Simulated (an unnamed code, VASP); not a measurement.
Timings for Al32NO47: PBE, HSE06 and more

The system is a supercell of composition Al32NO47. A run at the HSE06 level (80 atoms, 1×1×1 k mesh) needed 1.9 min in the unnamed code, on 8 threads of an Arm Neoverse V2, building on an earlier run.

Cell: 80 atoms, edges of 10.361 Å, angles of 55.3°, 8.76 Å³ per atom. Single points with forces, computed with the unnamed code. Settings: a 1×1×1 k mesh; spin-polarised; total moment held. Each one ran with 8 threads of an Arm Neoverse V2.

Method  Basis                         Gap (eV)  Largest force (eV/Å)  Net moment (μB)  Wall time  Notes
PBE     PAW (an earlier set), 420 eV  1.17      0.027                 1.00             4.2 s      started from an earlier run
r²SCAN  PAW (an earlier set), 500 eV  1.98      0.231                 1.00             16 s
HSE06   PAW (an earlier set), 420 eV  3.16      0.346                 1.00             1.9 min    started from an earlier run; also populations, field gradients and analysis of states

No ratio to PBE is drawn for r²SCAN or HSE06, since the runs differ in settings. The gap is 1.99 eV wider with HSE06 than with PBE.

The cell is the same as above. Single points with forces, stress and populations, computed with VASP 6.6.1. Settings: a 1×1×1 k mesh; spin-polarised; total moment held. Each one ran with one NVIDIA H100 GPU and 1 MPI rank on an AMD EPYC 7R13 (Zen 3).

Method  Basis                   Pressure (GPa)  Largest force (eV/Å)  Net moment (μB)  Notes
PBE     PAW (Al, N, O), 520 eV  0.5             0.033                 1.00             also fields on a grid
r²SCAN  PAW (Al, N, O), 580 eV  −7.3            0.240                 1.00

The HSE06 run was launched with:
    dft run input.yaml --threads 8 --pin off --max-ram 19783MiB --backend cpu --events-out ev --progress --plain --runs-dir out

Times are wall-clock times, each measured once on a shared host, where other jobs can slow it. Other jobs may have used the GPU too. The times of the unnamed code are those of a development build of December 2026. With spin, its times can include a search for a lower state. Gaps lie between the cell's highest filled and lowest empty level on the k mesh. The 1×1×1 mesh is coarse, and a denser one would cost more. Results belong to these settings; their convergence is not shown here.
